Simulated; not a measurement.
# The cost of calculations on C8H4N2

C8H4N2 (SMILES C#Cc1cnc(C#C)cn1) has 14 atoms, and is taken here as neutral and with spin multiplicity 1. A run at the CCSD(T)/def2-SVP level (160 basis functions) took 2.9 min, on 2 threads of an Intel Xeon at 2.5 GHz (Skylake/Cascade Lake). Every run below took under five minutes.

Neighbour distances: C–N 1.32 to 1.35 Å, C–C 1.22 to 1.43 Å, C–H 1.07 to 1.10 Å. Single points, computed with an electronic-structure code. Each run used 2 threads of an Intel Xeon at 2.5 GHz (Skylake/Cascade Lake).
- MP2 (def2-TZVPP, 366 functions; 10 frozen orbitals): 68 s; energy −415.76940 hartree, correlation energy −1.60124 hartree
- CCSD(T) (def2-SVP, 160 functions; 10 frozen orbitals): 2.9 min; energy −415.12561 hartree, correlation energy −1.42029 hartree

No cost ratio is given, since the runs differ in settings.

Another geometry was used too. Neighbour distances: C–N 1.31 to 1.34 Å, C–C 1.20 to 1.41 Å, C–H 1.05 to 1.08 Å. Single point, computed with an electronic-structure code. Settings: def2-SVP (160 functions); no search from other starts. r²SCAN-D4 took 7.2 s on 2 threads of an Intel Xeon at 2.5 GHz (Skylake/Cascade Lake). Result: energy −416.05432 hartree, HOMO–LUMO gap 3.29 eV.

The CCSD(T)/def2-SVP run was launched with `dft run input.yaml --threads 2 --pin off --max-ram 5220MiB --events-out events.jsonl --progress --plain --runs-dir runs`.

Each time is the wall time of a single run on a shared host, where other jobs can slow it. The program was a development build of December 2026, and later builds may differ in speed. Unless noted, its times include a search for a lower state from other starts. Results belong to these settings; their convergence is not shown here.
